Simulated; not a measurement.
# Timings for C4H6ClFO: r²SCAN, CCSD(T) and more

C4H6ClFO (SMILES CCC(F)C(=O)Cl) has 13 atoms, and is taken here as neutral and with spin multiplicity 1. A run at the CCSD(T)/def2-SVP level (132 basis functions) took 23 s, on 4 threads of an Arm Neoverse V1.

Neighbour distances include: C–Cl 1.79 Å, C–F 1.37 Å, C–O 1.19 Å, C–C 1.53 Å. Single points, computed with an electronic-structure code. Each run used 4 threads of an Arm Neoverse V1.
- MP2 (def2-TZVPP, 312 functions; 11 frozen orbitals): 7.8 s; energy −790.24778 hartree, correlation energy −1.33778 hartree
- CCSD(T) (def2-SVP, 132 functions; 11 frozen orbitals): 23 s; energy −789.50094 hartree, correlation energy −1.13834 hartree

No ratio is drawn from the two times, since the runs differ in settings.

Another geometry was used too. Neighbour distances include: C–Cl 1.75 Å, C–F 1.37 Å, C–O 1.19 Å, C–C 1.51 to 1.54 Å. Single point, run with an electronic-structure code. Settings: def2-SVP (132 functions); no search from other starts. r²SCAN-D4 took 1.7 s on 4 threads of an Arm Neoverse V1. Result: energy −790.71252 hartree.

The CCSD(T)/def2-SVP run was launched with `dft run input.yaml --threads 4 --pin off --max-ram 7830MiB --events-out events.jsonl --progress --plain --runs-dir runs`.

Times are wall-clock times, each measured once on a shared host, where other jobs can slow it. The program was a development build of December 2026, and later builds may differ in speed. Unless noted, its times include a search for a lower state from other starts. The results hold for the settings shown, and need not be converged.
